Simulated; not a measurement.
What PBE and CCSD(T) cost for C2H7FSi2

C2H7FSi2 (SMILES CC1(F)[SiH2][SiH2]1) has 12 atoms, and is taken here as neutral and with spin multiplicity 1. A run at the CCSD(T)/def2-TZVPP level (275 basis functions) finished in 49 s, on 4 threads of an Intel Xeon 6975P-C (Granite Rapids).

Neighbour distances include: Si–Si 2.27 Å, Si–C 1.92 Å, C–F 1.39 Å, C–C 1.51 Å. Single points, computed with an electronic-structure code. Each run used 4 threads of an Intel Xeon 6975P-C (Granite Rapids).

Method     Basis                       Energy (hartree)  Correlation energy (hartree)  HOMO–LUMO gap (eV)  Dipole (D)  Wall time  Notes
PBE-D4     def2-TZVPP (275 functions)  −758.78619        –                             4.48                1.46        1.6 s      also forces
r²SCAN-D4  def2-TZVPP (275 functions)  −759.14029        –                             4.92                1.54        2.7 s      also forces
PBE0-D4    def2-TZVPP (275 functions)  −758.85258        –                             6.57                –           2.0 s
ωB97M-V    def2-TZVPP (275 functions)  −759.16271        –                             10.25               1.66        6.5 s      also forces
ωB97X-V    def2-TZVPP (275 functions)  −759.13358        –                             10.74               –           4.6 s
B2PLYP     def2-TZVPP (275 functions)  −758.90423        –                             –                   –           3.7 s      13 frozen orbitals
MP2        def2-QZVPP (521 functions)  −758.05791        −0.89841                      –                   –           16 s       13 frozen orbitals
CCSD(T)    def2-TZVPP (275 functions)  −758.05645        −0.92252                      –                   –           49 s       13 frozen orbitals

With matching settings and hardware, r²SCAN-D4/def2-TZVPP took about 1.6 times as long as PBE-D4/def2-TZVPP, and ωB97M-V/def2-TZVPP about 3.9 times. No ratio to PBE-D4/def2-TZVPP is drawn for the other higher levels, since the runs differ in settings.

The CCSD(T)/def2-TZVPP run was launched with:
    dft run in.yaml --threads 4 --pin off --events-out ev --progress --plain --max-ram 10444MiB

Times are wall-clock times, each measured once on a shared host, where other jobs can slow it. The times of the program are those of a development build of December 2026. Unless noted, its times include a search for a lower state from other starts. Results belong to these settings; their convergence is not shown here.
